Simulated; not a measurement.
CHF4 at 11 levels of theory: results, times and hardware

CHF4 (SMILES FC(F)F.[F-]) has 6 atoms, and is taken here with a charge of −1 and with spin multiplicity 1. A run at the CCSD(T)/def2-TZVPPD level (214 basis functions) finished in 46 s, on 4 threads of an Arm Neoverse V1.

Neighbour distances: C–F 1.36 Å, C–H 1.16 Å. No bond of normal length joins F and CHF3, which come within 1.47 Å. Single points, run with an electronic-structure code. Hardware for each run: 4 threads of an Arm Neoverse V1.

Method     Basis                        Energy (hartree)  Correlation energy (hartree)  Wall time  Notes
BLYP-D4    def2-TZVPPD (214 functions)  −438.30635        –                             1.8 s
PBE-D4     def2-TZVPPD (214 functions)  −437.92066        –                             1.4 s
B97M-V     def2-TZVPPD (214 functions)  −438.18039        –                             6.5 s
r²SCAN-D4  def2-TZVPPD (214 functions)  −438.14800        –                             3.0 s
HF         STO-3G (26 functions)        −429.84381        –                             0.10 s
B3LYP-D4   def2-TZVPPD (214 functions)  −438.34358        –                             2.2 s
HSE06-D4   def2-TZVPPD (214 functions)  −437.89183        –                             2.4 s
ωB97M-V    def2-TZVPPD (214 functions)  −438.22539        –                             6.0 s
B2PLYP     def2-TZVPPD (214 functions)  −438.09605        –                             3.9 s      5 frozen orbitals
MP2        def2-QZVPPD (360 functions)  −437.74477        −1.30929                      10 s       5 frozen orbitals
CCSD(T)    def2-TZVPPD (214 functions)  −437.66435        −1.24572                      46 s       5 frozen orbitals

With matching settings and hardware, ωB97M-V/def2-TZVPPD took about 4.3 times as long as PBE-D4/def2-TZVPPD, B2PLYP/def2-TZVPPD about 2.7 times and CCSD(T)/def2-TZVPPD about 32 times. No ratio to PBE-D4/def2-TZVPPD is drawn for MP2/def2-QZVPPD, since the runs differ in settings.

The CCSD(T)/def2-TZVPPD run was launched with:
    dft run in.yaml --threads 4 --pin off --events-out ev --progress --plain --max-ram 9574MiB

Each time is the wall time of a single run on a shared host, where other jobs can slow it. The program was a development build of December 2026, and later builds may differ in speed. Unless noted, its times include a search for a lower state from other starts. Results belong to these settings; their convergence is not shown here.
